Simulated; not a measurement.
BSiNH6: results and run times by method

BSiNH6 has 9 atoms, and is taken here as neutral and with spin multiplicity 1. A run at the r²SCAN-D4/def2-SVP level (76 basis functions) finished in 3.6 s, on 1 thread of an Intel Xeon at 2.5 GHz (Skylake/Cascade Lake).

Neighbour distances include: Si–N 1.62 Å, B–Si 1.94 Å, Si–H 1.47 Å, N–H 1.01 Å. No bond of normal length joins BSiNH4, H and H, which come within 0.78 Å. Single points, computed with an electronic-structure code. Each run used 1 thread of an Intel Xeon at 2.5 GHz (Skylake/Cascade Lake).

Method     Basis                    Energy (hartree)  HOMO–LUMO gap (eV)  Wall time  Notes
r²SCAN-D4  def2-SVP (76 functions)  −372.34575        2.38                3.6 s      no search from other starts
HF         STO-3G (25 functions)    −367.02569        –                   0.39 s

No cost ratio is given, since the runs differ in settings.

The r²SCAN-D4/def2-SVP run was launched with:
    dft run input.yaml --threads 1 --pin off --max-ram 2610MiB --events-out events.jsonl --progress --plain --runs-dir runs

Times are wall-clock times, each measured once on a shared host, where other jobs can slow it. The program was a development build of December 2026, and later builds may differ in speed. Unless noted, its times include a search for a lower state from other starts. The results hold for the settings shown, and need not be converged.
